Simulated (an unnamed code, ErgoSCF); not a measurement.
# Timings for AlHOF: PBE, CCSD(T) and more

AlHOF has 4 atoms, and is taken here as neutral and with spin multiplicity 2. A run at the CCSD(T)/def2-QZVPP level (214 basis functions) finished in 7.0 s in the unnamed code, on one NVIDIA H100 GPU and 4 threads of an AMD EPYC 7R13 (Zen 3).

Neighbour distances: Al–F 1.65 Å, Al–O 1.69 Å, O–H 0.96 Å. The geometry need not be a minimum. Single points, run with the unnamed code. Settings: unrestricted.

| Method | Basis | Energy (hartree) | Correlation energy (hartree) | Wall time | Hardware | Notes |
| --- | --- | --- | --- | --- | --- | --- |
| BLYP-D4 | def2-TZVPP (118 functions) | −418.27552 | – | 0.55 s | 4 threads, AMD EPYC 7R13 (Zen 3) |  |
| PBE-D4 | def2-TZVPP (118 functions) | −417.97121 | – | 0.60 s | 4 threads, AMD EPYC 7R13 (Zen 3) |  |
| B97M-V | def2-TZVPP (118 functions) | −418.15504 | – | 1.8 s | 4 threads, AMD EPYC 7R13 (Zen 3) |  |
| r²SCAN-D4 | def2-TZVPP (118 functions) | −418.17824 | – | 1.4 s | 4 threads, AMD EPYC 7R13 (Zen 3) |  |
| B3LYP-D4 | def2-TZVPP (118 functions) | −418.30591 | – | 0.80 s | 4 threads, AMD EPYC 7R13 (Zen 3) |  |
| PBE0-D4 | def2-TZVPP (118 functions) | −417.98941 | – | 0.70 s | 4 threads, AMD EPYC 7R13 (Zen 3) |  |
| ωB97M-V | def2-TZVPP (118 functions) | −418.21559 | – | 2.1 s | 4 threads, AMD EPYC 7R13 (Zen 3) |  |
| B2PLYP | def2-TZVPP (118 functions) | −418.06786 | – | 1.1 s | 4 threads, AMD EPYC 7R13 (Zen 3) | 7 frozen orbitals |
| RPA@PBE | def2-TZVPP (118 functions) | −417.80160 | −0.84396 | 1.1 s | 4 threads, AMD EPYC 7R13 (Zen 3) | 7 frozen orbitals |
| CCSD(T) | def2-TZVPP (118 functions) | −417.56782 | −0.56992 | 7.0 s | 4 threads, AMD EPYC 7R13 (Zen 3) | 7 frozen orbitals |
| CCSD(T) | def2-QZVPP (214 functions) | −417.63251 | −0.61795 | 7.0 s | 1 × NVIDIA H100 + 4 threads, AMD EPYC 7R13 (Zen 3) | 7 frozen orbitals |

No ratio to PBE-D4/def2-TZVPP is drawn for the higher levels, because of different hardware or settings or searches for a lower state.

Another geometry was used too. Neighbour distances: Al–F 1.69 Å, Al–O 1.65 Å, O–H 0.95 Å. Single points, run with ErgoSCF 3.8. Settings: unrestricted.

| Method | Basis | Energy (hartree) | Dipole (D) | Wall time | Hardware |
| --- | --- | --- | --- | --- | --- |
| PBE | 6-31++G (46 functions) | −417.79279 | 2.85 | 19 s | 1 thread, Intel Xeon at 2.5 GHz (Skylake/Cascade Lake) |
| HF | def2-SVP (51 functions) | −416.64081 | 3.06 | 11 s | 1 thread, Arm Neoverse V2 |
| PBE0 | def2-SVP (51 functions) | −417.64606 | 2.75 | 18 s | 1 thread, Arm Neoverse V2 |

No ratio to PBE/6-31++G is drawn for PBE0/def2-SVP, since the runs differ in hardware and settings.

The CCSD(T)/def2-QZVPP run was launched with `dft run in.yaml --threads 4 --pin off --events-out ev --progress --plain --max-ram 66560MiB --backend cuda --devices 0, --max-vram 37GiB`.

Times are wall-clock times, each measured once on a host shared with other jobs, which makes it rough. Other jobs may have used the GPU too. The times of the unnamed code are those of a development build of December 2026. Unless noted, its times include a search for a lower state from other starts. The results hold for the settings shown, and need not be converged.
